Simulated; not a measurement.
# Timings for C5H7FN2S: HF and r²SCAN

C5H7FN2S (SMILES CN(C)c1cnsc1F) has 16 atoms, and is taken here as neutral and with spin multiplicity 1. A run at the r²SCAN-D4/def2-SVP level (165 basis functions) needed 3.3 s, on 4 threads of an Arm Neoverse V1.

Neighbour distances include: N–S 1.63 Å, C–S 1.73 Å, C–F 1.34 Å, C–N 1.30 to 1.45 Å. Single points, run with an electronic-structure code. Each run used 4 threads of an Arm Neoverse V1.

| Method | Basis | Energy (hartree) | Wall time | Notes |
| --- | --- | --- | --- | --- |
| r²SCAN-D4 | def2-SVP (165 functions) | −801.56717 | 3.3 s | no search from other starts |
| HF | STO-3G (56 functions) | −789.75324 | 0.30 s |  |

No ratio is drawn from the two times, since the runs differ in settings.

The r²SCAN-D4/def2-SVP run was launched with `dft run input.yaml --threads 4 --pin off --max-ram 7830MiB --events-out events.jsonl --progress --plain --runs-dir runs`.

Each time is the wall time of a single run on a shared host, where other jobs can slow it. The times of the program are those of a development build of December 2026. Unless noted, its times include a search for a lower state from other starts. The results hold for the settings shown, and need not be converged.
